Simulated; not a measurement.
# What PBE and CCSD(T) cost for Pb2O

Pb2O has 3 atoms, and is taken here with a charge of +1 and with spin multiplicity 2. A run at the CCSD(T)/def2-TZVPP level (131 basis functions) took 31 s, on 4 threads of an Arm Neoverse V1, building on an earlier run. Every run below took under a minute.

Neighbour distances: Pb–Pb 3.35 Å, Pb–O 2.11 Å. Single points, run with an electronic-structure code. Settings: unrestricted; no search from other starts; core potential; started from an earlier run. Each one ran with 4 threads of an Arm Neoverse V1.

| Method | Basis | Energy (hartree) | Correlation energy (hartree) | Wall time | Notes |
| --- | --- | --- | --- | --- | --- |
| BLYP-D4 | def2-TZVP (131 functions) | −460.78039 | – | 1.8 s |  |
| PBE-D4 | def2-TZVP (131 functions) | −460.80827 | – | 1.6 s |  |
| r²SCAN-D4 | def2-TZVP (131 functions) | −460.95357 | – | 3.8 s |  |
| B3LYP-D4 | def2-TZVP (131 functions) | −460.94840 | – | 2.2 s |  |
| LC-ωPBE | def2-TZVP (131 functions) | −460.79277 | – | 2.6 s |  |
| r²SCAN0-D4 | def2-TZVP (131 functions) | −460.81054 | – | 4.4 s |  |
| PBE-QIDH | def2-TZVP (131 functions) | −460.25720 | – | 3.5 s | 9 frozen orbitals |
| MP2 | def2-TZVP (131 functions) | −459.38128 | −1.00589 | 2.0 s | 9 frozen orbitals |
| RPA@PBE | def2-TZVP (131 functions) | −459.61985 | −1.30316 | 3.2 s | 9 frozen orbitals |
| CCSD(T) | def2-TZVPP (131 functions) | −459.34380 | −0.96840 | 31 s | 9 frozen orbitals |

No ratio to PBE-D4/def2-TZVP is drawn for the higher levels, because of different settings or a start from an earlier run.

The CCSD(T)/def2-TZVPP run was launched with `dft run in.yaml --threads 4 --pin off --events-out ev --progress --plain --max-ram 3916MiB`.

Times are wall-clock times, each measured once on a shared host, where other jobs can slow it. The times of the program are those of a development build of December 2026. The results hold for the settings shown, and need not be converged.
